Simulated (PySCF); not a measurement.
# What PBE and TPSSh cost for ReO2Cl3

ReO2Cl3 has 6 atoms, and is taken here as neutral and with spin multiplicity 1. A run at the TPSSh level (114 basis functions) needed 8.3 s in PySCF, on 2 threads of an Arm Neoverse V1, building on an earlier run. Every run below took under ten seconds.

Neighbour distances: Re–Cl 2.32 to 2.33 Å, Re–O 1.69 Å. Single points with forces, run with PySCF 2.14.0. Settings: Re def2-SVP with ECP60, O def2-SVP, Cl def2-SVP (114 functions); density fitting; started from an earlier run. Hardware for each run: 2 threads of an Arm Neoverse V1.
- PBE: 6.4 s; energy −1608.30672 hartree, HOMO–LUMO gap 1.67 eV, dipole 0.06 D
- revPBE: 6.4 s; energy −1608.74524 hartree, HOMO–LUMO gap 1.68 eV, dipole 0.01 D
- TPSS: 8.4 s; energy −1609.05550 hartree, HOMO–LUMO gap 1.76 eV, dipole 0.05 D
- TPSSh: 8.3 s; energy −1608.97950 hartree, HOMO–LUMO gap 2.48 eV, dipole 0.07 D

No ratio to PBE is drawn for TPSS or TPSSh, because of a start from an earlier run.

The TPSSh run was launched with `OMP_NUM_THREADS=2 python run.py`.

Times are wall-clock times, each measured once on a host shared with other jobs, which makes it rough. The results hold for the settings shown, and need not be converged.
